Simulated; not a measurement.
# How long does r²SCAN take for InGaSiH4F?

InGaSiH4F has 8 atoms, and is taken here with a charge of +1 and with spin multiplicity 1. A run at the r²SCAN-D4/def2-SVP level (110 basis functions) needed 2.5 s, on 2 threads of an Arm Neoverse V2.

Neighbour distances: In–Si 2.68 Å, Ga–F 1.99 Å, In–H 1.84 Å, Si–H 1.47 Å. No bond of normal length joins GaF and InSiH4, which come within 2.53 Å. Single points, run with an electronic-structure code. Each one ran with 2 threads of an Arm Neoverse V2.
- r²SCAN-D4 (def2-SVP, 110 functions; no search from other starts; core potential): 2.5 s; energy −2506.10392 hartree, HOMO–LUMO gap 4.55 eV
- HF (STO-3G, 63 functions): 15 s; energy −7969.54065 hartree

No cost ratio is given, since the runs differ in settings.

The r²SCAN-D4/def2-SVP run was launched with `dft run input.yaml --threads 2 --pin off --max-ram 4350MiB --events-out events.jsonl --progress --plain --runs-dir runs`.

Times are wall-clock times, each measured once on a shared host, where other jobs can slow it. The times of the program are those of a development build of December 2026. Unless noted, its times include a search for a lower state from other starts. The results hold for the settings shown, and need not be converged.
